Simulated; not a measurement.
# What BLYP and CCSD(T) cost for C2H9BOSi

C2H9BOSi (SMILES BC(C)[SiH2]O) has 14 atoms, and is taken here as neutral and with spin multiplicity 1. A run at the CCSD(T)/def2-TZVPP level (292 basis functions) finished in 4.3 min, on 4 threads of an Arm Neoverse V2. Every run below took under five minutes.

Neighbour distances include: Si–O 1.65 Å, Si–C 1.89 Å, C–C 1.53 Å, B–C 1.53 Å. Single points, run with an electronic-structure code. Each run used 4 threads of an Arm Neoverse V2.

| Method | Basis | Energy (hartree) | Correlation energy (hartree) | HOMO–LUMO gap (eV) | Dipole (D) | Wall time | Notes |
| --- | --- | --- | --- | --- | --- | --- | --- |
| BLYP-D4 | def2-TZVPP (292 functions) | −471.23900 | – | 4.87 | – | 2.6 s |  |
| revPBE-D4 | def2-TZVPP (292 functions) | −471.21134 | – | 4.89 | – | 2.4 s |  |
| B97M-V | def2-TZVPP (292 functions) | −471.22246 | – | 5.43 | – | 12 s |  |
| r²SCAN-D4 | def2-TZVPP (292 functions) | −471.17333 | – | 5.43 | 1.56 | 6.0 s | also forces |
| BHLYP-D4 | def2-TZVPP (292 functions) | −471.21948 | – | 9.20 | – | 3.6 s |  |
| HSE06-D4 | def2-TZVPP (292 functions) | −470.95214 | – | 6.25 | – | 3.6 s |  |
| PBE0-D4 | def2-TZVPP (292 functions) | −470.97025 | – | 7.03 | – | 3.5 s |  |
| PBE-QIDH | def2-TZVPP (292 functions) | −470.85655 | – | – | – | 7.0 s | 9 frozen orbitals |
| MP2 | def2-QZVPP (568 functions) | −470.47319 | −0.87981 | – | – | 31 s | 9 frozen orbitals |
| RPA@PBE | def2-TZVPP (292 functions) | −470.92510 | −1.40617 | – | – | 6.5 s | 9 frozen orbitals |
| CCSD(T) | def2-TZVPP (292 functions) | −470.48383 | −0.90853 | – | – | 4.3 min | 9 frozen orbitals |

At the same numerical settings on the same kind of machine, PBE-QIDH/def2-TZVPP took about 2.7 times as long as BLYP-D4/def2-TZVPP, RPA@PBE/def2-TZVPP about 2.5 times and CCSD(T)/def2-TZVPP about 100 times. No ratio to BLYP-D4/def2-TZVPP is drawn for r²SCAN-D4/def2-TZVPP or MP2/def2-QZVPP, since the runs differ in settings.

The CCSD(T)/def2-TZVPP run was launched with `dft run in.yaml --threads 4 --pin off --events-out ev --progress --plain --max-ram 10444MiB`.

Times are wall-clock times, each measured once on a host shared with other jobs, which makes it rough. The times of the program are those of a development build of December 2026. Unless noted, its times include a search for a lower state from other starts. Results belong to these settings; their convergence is not shown here.
